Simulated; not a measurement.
B32P31O: results and run times by method

The system is a supercell of composition B32P31O with a charge of −1 per cell. A run at the HSE06 level (64 atoms, 1×1×1 k mesh) finished in 21 s, on one NVIDIA H100 GPU and 2 threads of an AMD EPYC 7R13 (Zen 3).

Cell: 64 atoms, edges of 9.040 Å, angles of 90°, 11.54 Å³ per atom. Single points with forces, populations and analysis of states, run with an electronic-structure code. Settings: no spin polarisation. Each run used one NVIDIA H100 GPU and 2 threads of an AMD EPYC 7R13 (Zen 3).

Method  Basis        k mesh         Gap (eV)  Largest force (eV/Å)  Wall time  Notes
PBE     PAW, 420 eV  1×1×1 shifted  0.74      0.139                 6.3 s      symmetry off
PBEsol  PAW, 420 eV  1×1×1          0.73      0.527                 5.4 s
r²SCAN  PAW, 500 eV  1×1×1 shifted  0.82      0.185                 9.6 s      symmetry off
HSE06   PAW, 420 eV  1×1×1          1.16      0.586                 21 s

No ratio to PBE is drawn for r²SCAN or HSE06, since the runs differ in settings. From PBEsol to HSE06 the gap goes from 0.73 to 1.16 eV.

The HSE06 run was launched with:
    dft run in.yaml --threads 2 --pin off --max-ram 30400MiB --runs-dir r --events-out ev --progress --plain --backend cuda --devices 0, --max-vram 18GiB

Each time is the wall time of a single run on a shared host, where other jobs can slow it. Other jobs may have used the GPU too. The program was a development build of December 2026, and later builds may differ in speed. Gaps lie between the cell's highest filled and lowest empty level on the k mesh. The results hold for the settings shown, and need not be converged.
